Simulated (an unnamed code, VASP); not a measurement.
What PBE and HSE06 cost for Al31H2O48

The system is a supercell of composition Al31H2O48 with a charge of −1 per cell. A run at the HSE06 level (81 atoms, 1×1×1 k mesh) finished in 36 s in the unnamed code, on 8 threads of an Arm Neoverse V2, building on an earlier run.

Cell: 81 atoms, edges of 10.361 Å, angles of 55.3°, 8.65 Å³ per atom. Single points with forces, computed with the unnamed code. Settings: a 1×1×1 k mesh; no spin polarisation. Hardware for each run: 8 threads of an Arm Neoverse V2.

Method  Basis                         Gap (eV)  Largest force (eV/Å)  Wall time  Notes
PBE     PAW (an earlier set), 420 eV  5.37      0.020                 1.8 s      started from an earlier run
r²SCAN  PAW (an earlier set), 500 eV  6.23      0.436                 6.3 s
HSE06   PAW (an earlier set), 420 eV  7.28      0.593                 36 s       started from an earlier run; also populations and analysis of states

No ratio to PBE is drawn for r²SCAN or HSE06, since the runs differ in settings. The gap is 1.91 eV wider with HSE06 than with PBE.

The cell is the same as above. Single point with forces and stress, run with VASP 6.6.1. Settings: plane waves to 520 eV with PAW (Al, H, O); a 1×1×1 k mesh; no spin polarisation; HSE06 (PRECFOCK = Fast). Result: largest force 0.473 eV/Å.

The HSE06 (unnamed code) run was launched with:
    dft run input.yaml --threads 8 --pin off --max-ram 18841MiB --backend cpu --events-out ev --progress --plain --runs-dir out

Each time is the wall time of a single run on a host shared with other jobs, which makes it rough. The times of the unnamed code are those of a development build of December 2026. Gaps lie between the cell's highest filled and lowest empty level on the k mesh. The 1×1×1 mesh is coarse, and a denser one would cost more. The results hold for the settings shown, and need not be converged.
